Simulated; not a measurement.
# How long does HSE06 take for Mg31CdO32?

The system is a supercell of composition Mg31CdO32 with a charge of −1 per cell. A relaxation of the atoms at the HSE06 level (64 atoms, 1×1×1 shifted k mesh) needed 24 s, on one NVIDIA GB200 GPU and 8 threads of an Arm Neoverse V2. Every run below took under a minute.

Starting cell: 64 atoms, edges of 8.429 Å, angles of 90°, 9.36 Å³ per atom. Relaxation of the atoms, run with an electronic-structure code. Further output: populations and analysis of states. Settings: plane waves to 420 eV with PAW; a 1×1×1 shifted k mesh; spin-polarised; symmetry off. HSE06 took 24 s on one NVIDIA GB200 GPU and 8 threads of an Arm Neoverse V2. Result: gap 0.77 eV, net moment 1.00 μB.

At one k point in this cell, the results of HSE06 may be off.

Starting cell: 64 atoms, edges of 8.429 Å, angles of 90°, 9.36 Å³ per atom. Its atoms' positions may differ from those above. Relaxation of the atoms, computed with an electronic-structure code. Further output: populations. Settings: plane waves to 420 eV with PAW; a 1×1×1 shifted k mesh; spin-polarised; symmetry off. PBEsol took 56 s on 7 threads of an Arm Neoverse V2. Result: gap 0.12 eV, net moment 0.99 μB.

The HSE06 run was launched with `dft run in.yaml --threads 8 --pin off --max-ram 118750MiB --runs-dir r --events-out ev --progress --plain --backend cuda --devices 0, --max-vram 170GiB`.

Each time is the wall time of a single run on a shared host, where other jobs can slow it. Other jobs may have used the GPU too. The times of the program are those of a development build of December 2026. With spin, its times can include a search for a lower state. Gaps lie between the cell's highest filled and lowest empty level on the k mesh. The 1×1×1 mesh is coarse, and a denser one would cost more. The results hold for the settings shown, and need not be converged.
